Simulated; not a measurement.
# Timings for In2H2F4: MP2 and CCSD(T)

In2H2F4 has 8 atoms, and is taken here as neutral and with spin multiplicity 1. A run at the CCSD(T)/def2-SVP level (118 basis functions) needed 30 s, on 2 threads of an Intel Xeon Platinum 8375C (Ice Lake). Every run below took under a minute.

Neighbour distances: In–In 3.36 Å, In–F 1.94 to 2.18 Å, In–H 1.70 Å. Single points, run with an electronic-structure code. Settings: core potential. Each run used 2 threads of an Intel Xeon Platinum 8375C (Ice Lake).
- MP2 (def2-TZVPP, 252 functions; 12 frozen orbitals): 9.9 s; energy −779.26279 hartree, correlation energy −1.58005 hartree
- CCSD(T) (def2-SVP, 118 functions; 12 frozen orbitals): 30 s; energy −778.13104 hartree, correlation energy −0.97015 hartree

No cost ratio is given, since the runs differ in settings.

The CCSD(T)/def2-SVP run was launched with `dft run input.yaml --threads 2 --pin off --max-ram 5220MiB --events-out events.jsonl --progress --plain --runs-dir runs`.

Times are wall-clock times, each measured once on a host shared with other jobs, which makes it rough. The times of the program are those of a development build of December 2026. Unless noted, its times include a search for a lower state from other starts. The results hold for the settings shown, and need not be converged.
